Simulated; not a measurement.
# Timings for BiTeBr: PBE and r²SCAN

The system is a crystal of composition BiTeBr. A relaxation of cell and atoms at the r²SCAN level (6 atoms, 6×6×4 k mesh) took 4.3 min, on 1 thread of an Arm Neoverse V2. Every run below took under five minutes.

Starting cell: 6 atoms, space group P4/nmm, edges of 5.917, 5.917 and 6.621 Å, angles of 90°, 38.63 Å³ per atom. Relaxation of cell and atoms, computed with an electronic-structure code. Settings: plane waves to 500 eV with PAW; a 6×6×4 k mesh; no spin polarisation. r²SCAN took 4.3 min on 1 thread of an Arm Neoverse V2. Result: relaxed volume 38.21 Å³/atom, gap 0.94 eV.

Starting cell: 6 atoms, space group P4/nmm, edges of 5.018, 5.018 and 8.741 Å, angles of 90°, 36.69 Å³ per atom. Relaxation of cell and atoms, computed with an electronic-structure code. Settings: plane waves to 420 eV with PAW; a 4×4×2 k mesh; no spin polarisation. PBE took 99 s on 1 thread of an Intel Xeon 6975P-C (Granite Rapids). Result: relaxed volume 39.66 Å³/atom, gap 0.91 eV.

The r²SCAN run was launched with `dft run input.yaml --threads 1 --pin off --max-ram 2560MiB --backend cpu --events-out ev --progress --plain --runs-dir out`.

Each time is the wall time of a single run on a host shared with other jobs, which makes it rough. The times of the program are those of a development build of December 2026. Gaps are read on the k mesh, which can miss the band edges. The results hold for the settings shown, and need not be converged.
